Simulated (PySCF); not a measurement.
# What BLYP and PBE0 cost for TiGe3H9O3

TiGe3H9O3 has 16 atoms, and is taken here with a charge of −1 and with spin multiplicity 1. An NMR calculation at the PBE0/pcSseg-1 level (264 basis functions) took 2.3 min in PySCF, on 1 thread of an Arm Neoverse V1. Every run below took under five minutes.

Neighbour distances: Ti–Ge 2.86 to 2.87 Å, Ge–O 1.75 Å, Ti–O 1.78 Å, Ge–H 1.50 Å. NMR calculations, computed with PySCF 2.14.0 (with in-house routines). Settings: density fitting. Each one ran with 1 thread of an Arm Neoverse V1.
- BLYP (pcSseg-0, 147 functions): 45 s; mean H shielding 27.80 ppm, HOMO–LUMO gap 1.57 eV
- PBE0 (pcSseg-1, 264 functions; also field gradients, a triplet excitation and fields on a grid): 2.3 min; mean H shielding 26.67 ppm, HOMO–LUMO gap 3.83 eV

No cost ratio is given, since the runs differ in settings.

Times are wall-clock times, each measured once on a host shared with other jobs, which makes it rough. The results hold for the settings shown, and need not be converged.
